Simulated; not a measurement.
# Timings for GaP2H: PBE, CCSDT(Q) and more

GaP2H has 4 atoms, and is taken here with a charge of +1 and with spin multiplicity 2. A run at the CCSDT(Q)/cc-pVDZ level (68 basis functions) needed 89 s, on 1 thread of an Arm Neoverse V2. Every run below took under five minutes.

Neighbour distances: Ga–P 2.53 to 2.60 Å, P–P 2.01 Å, P–H 1.43 Å. Single points, run with an electronic-structure code. Settings: unrestricted. Hardware for each run: 1 thread of an Arm Neoverse V2.

| Method | Basis | Energy (hartree) | Correlation energy (hartree) | Wall time | Notes |
| --- | --- | --- | --- | --- | --- |
| PBE | cc-pVDZ (68 functions) | −2607.23589 | – | 4.5 s |  |
| B97M-V | cc-pVDZ (68 functions) | −2607.29116 | – | 17 s |  |
| r²SCAN | cc-pVDZ (68 functions) | −2607.76551 | – | 13 s |  |
| HF | cc-pVDZ (68 functions) | −2605.01431 | – | 6.5 s |  |
| B3LYP | cc-pVDZ (68 functions) | −2607.92096 | – | 4.8 s |  |
| PBE0 | cc-pVDZ (68 functions) | −2607.32457 | – | 6.0 s |  |
| ωB97M-V | cc-pVDZ (68 functions) | −2607.69191 | – | 21 s |  |
| B2PLYP | cc-pVDZ (68 functions) | −2607.15779 | – | 6.5 s | 24 frozen orbitals |
| MP2 | def2-SVP (73 functions) | −2604.80758 | −0.23113 | 5.5 s | 24 frozen orbitals; also forces |
| RPA@PBE | cc-pVDZ (68 functions) | −2605.43183 | −0.46279 | 7.5 s | 24 frozen orbitals |
| CCSD(T) | cc-pVDZ (68 functions) | −2605.31331 | −0.30567 | 28 s | 24 frozen orbitals |
| BCCD(T) | cc-pVDZ (68 functions) | −2605.31391 | −0.30627 | 29 s | 24 frozen orbitals |
| CCSDT | 6-31G (57 functions) | −2604.76245 | −0.16404 | 49 s | 24 frozen orbitals |
| CCSDT(Q) | cc-pVDZ (68 functions) | −2605.31681 | −0.30916 | 89 s | 24 frozen orbitals |

No ratio to PBE/cc-pVDZ is drawn for the higher levels, because of different settings or searches for a lower state. Some correlated runs don't start from the lowest Hartree–Fock determinant. ⟨S²⟩ of the unrestricted determinant reaches 1.30, against 0.75 for a pure spin state. CCSDT(Q)/cc-pVDZ lies 3.50 millihartree below CCSD(T)/cc-pVDZ. The T1 diagnostic reaches 0.079, so coupled cluster is less dependable here than usual.

The CCSDT(Q)/cc-pVDZ run was launched with `dft run in.yaml --threads 1 --pin off --events-out ev --progress --plain --max-ram 2393MiB`.

Times are wall-clock times, each measured once on a host shared with other jobs, which makes it rough. The program was a development build of December 2026, and later builds may differ in speed. Unless noted, its times include a search for a lower state from other starts. The results hold for the settings shown, and need not be converged.
